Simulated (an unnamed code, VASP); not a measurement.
# The cost of calculations on SnGeSe2

The system is a crystal of composition SnGeSe2. A relaxation of cell and atoms at the r²SCAN+rVV10 level (8 atoms, 6×6×2 k mesh) finished in 63 min in VASP, with 1 MPI rank on an Intel Xeon.

Starting cell: 8 atoms, space group P6_3/mmc, edges of 3.973, 3.973 and 13.839 Å, angles of 90°, 90° and 120°, 23.65 Å³ per atom. Relaxation of cell and atoms, computed with VASP 6.6.1. Settings: plane waves to 550 eV with PAW (Ge_d, Se, Sn_d); a 6×6×2 k mesh; no spin polarisation. r²SCAN+rVV10 took 63 min with 1 MPI rank on an Intel Xeon. Result: relaxed volume 24.14 Å³/atom, no gap.

The time of r²SCAN+rVV10 includes a first relaxation with PBE, which took 8.4 min.

Starting cell: 8 atoms, space group P6_3/mmc, edges of 3.955, 3.955 and 15.544 Å, angles of 90°, 90° and 120°, 26.32 Å³ per atom. Relaxation of cell and atoms, computed with the unnamed code. Settings: plane waves to 420 eV with PAW; a 6×6×2 k mesh; no spin polarisation; PBEsol. Result: relaxed volume 23.65 Å³/atom, no gap.

Each step of the r²SCAN+rVV10 run was launched with `mpirun -np 1 vasp_std > vasp.out`.

Times are wall-clock times, each measured once on a host shared with other jobs, which makes it rough. Results belong to these settings; their convergence is not shown here.
